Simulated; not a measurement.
# Timings for W30Ru: PBE and r²SCAN

The system is a supercell of composition W30Ru. A run at the r²SCAN level (31 atoms, 2×2×2 k mesh) finished in 20 s, on 8 threads of an Intel Xeon Platinum 8259CL (Cascade Lake).

Cell: 31 atoms, edges of 9.006 Å, angles of 60°, 16.66 Å³ per atom. Single points with forces, computed with an electronic-structure code. Settings: no spin polarisation. Each one ran with 8 threads of an Intel Xeon Platinum 8259CL (Cascade Lake).

| Method | Basis | k mesh | Gap (eV) | Largest force (eV/Å) | Wall time |
| --- | --- | --- | --- | --- | --- |
| PBE | PAW (an earlier set), 420 eV | 4×4×4 | none | 0.213 | 68 s |
| r²SCAN | PAW (an earlier set), 500 eV | 2×2×2 | none | 0.120 | 20 s |

No cost ratio is given, since the runs differ in settings.

The r²SCAN run was launched with `dft run input.yaml --threads 8 --pin off --max-ram 18841MiB --backend cpu --events-out ev --progress --plain --runs-dir out`.

Each time is the wall time of a single run on a shared host, where other jobs can slow it. The program was a development build of December 2026, and later builds may differ in speed. The results hold for the settings shown, and need not be converged.
